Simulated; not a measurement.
# Timings for C2HFMg: PBE, CCSD(T) and more

C2HFMg has 5 atoms, and is taken here as neutral and with spin multiplicity 1. A run at the CCSD(T)/def2-TZVPP level (139 basis functions) needed 27 s, on 2 threads of an Arm Neoverse V1.

Neighbour distances: Mg–C 2.01 Å, C–F 1.27 Å, C–C 1.21 Å, Mg–H 1.69 Å. Single points, computed with an electronic-structure code. Settings: def2-TZVPP (139 functions). Each one ran with 2 threads of an Arm Neoverse V1.

| Method | Energy (hartree) | Correlation energy (hartree) | HOMO–LUMO gap (eV) | Wall time | Notes |
| --- | --- | --- | --- | --- | --- |
| PBE-D4 | −376.38936 | – | – | 1.1 s |  |
| r²SCAN-D4 | −376.58871 | – | – | 3.1 s |  |
| B3LYP-D4 | −376.73318 | – | – | 1.8 s |  |
| PBE0-D4 | −376.40675 | – | 7.00 | 1.6 s |  |
| ωB97M-V | −376.64350 | – | – | 6.5 s |  |
| CCSD(T) | −376.12670 | −0.78665 | – | 27 s | 4 frozen orbitals |

On like hardware and at like settings, r²SCAN-D4 took about 2.7 times as long as PBE-D4, ωB97M-V about 5.7 times and CCSD(T) about 23 times.

The CCSD(T) run was launched with `dft run in.yaml --threads 2 --pin off --events-out ev --progress --plain --max-ram 4352MiB`.

Times are wall-clock times, each measured once on a shared host, where other jobs can slow it. The program was a development build of December 2026, and later builds may differ in speed. Unless noted, its times include a search for a lower state from other starts. Results belong to these settings; their convergence is not shown here.
